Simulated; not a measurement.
# LaAg2Si2 at 3 levels of theory: results, times and hardware

The system is a crystal of composition LaAg2Si2. A relaxation of cell and atoms at the r²SCAN level (5 atoms, 6×6×6 k mesh) finished in 11 s, on 8 threads of an Arm Neoverse V2. Every run below took under a minute.

Starting cell: 5 atoms, space group I4/mmm, edges of 6.295 Å, angles of 140.7°, 140.7° and 56.7°, 19.82 Å³ per atom. Relaxations of cell and atoms, computed with an electronic-structure code. Settings: a 6×6×6 k mesh; no spin polarisation. Hardware for each run: 8 threads of an Arm Neoverse V2.

| Method | Basis | Relaxed volume (Å³/atom) | Gap (eV) | Wall time |
| --- | --- | --- | --- | --- |
| PBE | PAW, 420 eV | 19.94 | none | 4.8 s |
| PBEsol | PAW, 420 eV | 19.14 | none | 5.2 s |
| r²SCAN | PAW, 500 eV | 19.77 | none | 11 s |

No ratio to PBE is drawn for r²SCAN, since the runs differ in settings.

The r²SCAN run was launched with `dft run input.yaml --threads 8 --pin off --max-ram 14336MiB --backend cpu --events-out ev --progress --plain --runs-dir out`.

Times are wall-clock times, each measured once on a shared host, where other jobs can slow it. The program was a development build of December 2026, and later builds may differ in speed. The results hold for the settings shown, and need not be converged.
